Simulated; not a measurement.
# C39H29F3O at 2 levels of theory: results, times and hardware

C39H29F3O has 72 atoms, and is taken here with a charge of +1 and with spin multiplicity 2. A run at the PBE0-D4/def2-SVP level (747 basis functions) finished in 14 s, on one NVIDIA H100 GPU and 2 threads of an AMD EPYC 7R13 (Zen 3). Every run below took under a minute.

Neighbour distances: C–F 1.31 to 1.35 Å, C–O 1.35 to 1.41 Å, C–C 1.35 to 1.48 Å, C–H 1.09 to 1.11 Å. Single points, computed with an electronic-structure code. Settings: def2-SVP (747 functions); unrestricted; no search from other starts; density fitting. Hardware for each run: one NVIDIA H100 GPU and 2 threads of an AMD EPYC 7R13 (Zen 3).

| Method | Energy (hartree) | Wall time | Notes |
| --- | --- | --- | --- |
| PBE-D4 | −1874.57567 | 7.0 s | started from an earlier run |
| PBE0-D4 | −1874.68209 | 14 s |  |

No ratio is drawn from the two times, since the runs differ in settings.

The PBE0-D4 run was launched with `dft run in.yaml --threads 2 --pin off --events-out ev --progress --plain --max-ram 20480MiB --backend cuda --devices 0, --max-vram 18GiB`.

Times are wall-clock times, each measured once on a host shared with other jobs, which makes it rough. Other jobs may have used the GPU too. The times of the program are those of a development build of December 2026. The results hold for the settings shown, and need not be converged.
